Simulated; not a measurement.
# Timings for C5H6BCl2F: r²SCAN, CCSD(T) and more

C5H6BCl2F (SMILES C=C(C)C=C(Cl)B(F)Cl) has 15 atoms, and is taken here as neutral and with spin multiplicity 1. A run at the CCSD(T)/def2-SVP level (164 basis functions) took 38 s, on 4 threads of an Intel Xeon Platinum 8488C (Sapphire Rapids). Every run below took under a minute.

Neighbour distances include: C–Cl 1.76 Å, B–Cl 1.77 Å, B–F 1.33 Å, C–C 1.36 to 1.51 Å. Single points, computed with an electronic-structure code. Hardware for each run: 4 threads of an Intel Xeon Platinum 8488C (Sapphire Rapids).

| Method | Basis | Energy (hartree) | Correlation energy (hartree) | HOMO–LUMO gap (eV) | Dipole (D) | Wall time | Notes |
| --- | --- | --- | --- | --- | --- | --- | --- |
| PBE0 | def2-SVPD (245 functions) | −1238.14753 | – | 5.20 | 2.40 | 6.9 s | also forces |
| MP2 | def2-TZVPP (385 functions) | −1237.70336 | −1.53143 | – | – | 12 s | 17 frozen orbitals |
| CCSD(T) | def2-SVP (164 functions) | −1236.81182 | −1.31592 | – | – | 38 s | 17 frozen orbitals |

No ratio to PBE0/def2-SVPD is drawn for MP2/def2-TZVPP or CCSD(T)/def2-SVP, since the runs differ in settings.

Another geometry was used too. Neighbour distances include: C–Cl 1.75 Å, B–Cl 1.71 Å, B–F 1.33 Å, C–C 1.34 to 1.50 Å. Single point, computed with an electronic-structure code. Settings: def2-SVP (164 functions); no search from other starts. r²SCAN-D4 took 1.6 s on 4 threads of an Intel Xeon Platinum 8488C (Sapphire Rapids). Result: energy −1238.55441 hartree.

The CCSD(T)/def2-SVP run was launched with `dft run input.yaml --threads 4 --pin off --max-ram 7830MiB --events-out events.jsonl --progress --plain --runs-dir runs`.

Times are wall-clock times, each measured once on a shared host, where other jobs can slow it. The program was a development build of December 2026, and later builds may differ in speed. Unless noted, its times include a search for a lower state from other starts. The results hold for the settings shown, and need not be converged.
